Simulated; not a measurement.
# Timings for LiCl2: PBE, CCSD(T) and more

LiCl2 has 3 atoms, and is taken here with a charge of −1 and with spin multiplicity 3, which need not be its ground state. A run at the CCSD(T)/def2-TZVPPD level (124 basis functions) finished in 5.5 s, on 4 threads of an Arm Neoverse V1, building on an earlier run. Every run below took under ten seconds.

Neighbour distances: Li–Cl 2.34 Å. Single points, computed with an electronic-structure code. Settings: unrestricted; no search from other starts; started from an earlier run. Each one ran with 4 threads of an Arm Neoverse V1.

| Method | Basis | Energy (hartree) | Correlation energy (hartree) | Wall time | Notes |
| --- | --- | --- | --- | --- | --- |
| PBE-D4 | def2-TZVPD (109 functions) | −927.63005 | – | 1.1 s |  |
| revPBE-D4 | def2-TZVPD (109 functions) | −927.86305 | – | 1.0 s |  |
| r²SCAN-D4 | def2-TZVPD (109 functions) | −927.95856 | – | 2.3 s |  |
| HF | def2-TZVPD (109 functions) | −926.54052 | – | 0.85 s |  |
| CAM-B3LYP-D4 | def2-TZVPD (109 functions) | −928.04012 | – | 1.5 s |  |
| HSE06-D4 | def2-TZVPD (109 functions) | −927.68510 | – | 1.2 s |  |
| ωB97M-V | def2-TZVPD (109 functions) | −927.95193 | – | 4.0 s |  |
| MP2 | def2-TZVPD (109 functions) | −926.95607 | −0.41556 | 0.60 s | 10 frozen orbitals |
| RPA@PBE | def2-TZVPD (109 functions) | −927.24152 | −0.72994 | 1.4 s | 10 frozen orbitals |
| CCSD(T) | def2-TZVPPD (124 functions) | −927.02236 | −0.48116 | 5.5 s | 10 frozen orbitals |

No ratio to PBE-D4/def2-TZVPD is drawn for the higher levels, because of different settings or a start from an earlier run. The highest filled level lies above zero in at least one run, where the extra charge is then held only by the finite basis.

The CCSD(T)/def2-TZVPPD run was launched with `dft run in.yaml --threads 4 --pin off --events-out ev --progress --plain --max-ram 3916MiB`.

Times are wall-clock times, each measured once on a shared host, where other jobs can slow it. The times of the program are those of a development build of December 2026. Results belong to these settings; their convergence is not shown here.
